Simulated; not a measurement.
# How long does CCSD(T) take for CHClSn?

CHClSn (SMILES Cl[CH]=[Sn]) has 4 atoms, and is taken here as neutral and with spin multiplicity 3, which need not be its ground state. A run at the CCSD(T)/def2-TZVPP level (137 basis functions) needed 2.8 min, on 1 thread of an AMD EPYC (Zen 3). Every run below took under five minutes.

Neighbour distances: Sn–C 2.17 Å, C–Cl 1.72 Å, C–H 1.10 Å. Single points, computed with an electronic-structure code. Settings: unrestricted; core potential. Each one ran with 1 thread of an AMD EPYC (Zen 3).
- PBE0 (def2-TZVPD, 148 functions; also forces): 30 s; energy −712.96120 hartree, dipole 0.85 D
- CCSD(T) (def2-TZVPP, 137 functions; 10 frozen orbitals): 2.8 min; energy −711.92845 hartree, correlation energy −0.66017 hartree

No ratio is drawn from the two times, since the runs differ in settings.

Another geometry was used too. Neighbour distances: Sn–C 2.19 Å, C–Cl 1.69 Å, C–H 1.09 Å. Single point, run with an electronic-structure code. Settings: def2-SVP (63 functions); unrestricted; no search from other starts; core potential. r²SCAN-D4 took 6.3 s on 1 thread of an AMD EPYC (Zen 3). Result: energy −712.97126 hartree.

The CCSD(T)/def2-TZVPP run was launched with `dft run input.yaml --threads 1 --pin off --max-ram 2610MiB --events-out events.jsonl --progress --plain --runs-dir runs`.

Times are wall-clock times, each measured once on a host shared with other jobs, which makes it rough. The program was a development build of December 2026, and later builds may differ in speed. Unless noted, its times include a search for a lower state from other starts. Results belong to these settings; their convergence is not shown here.
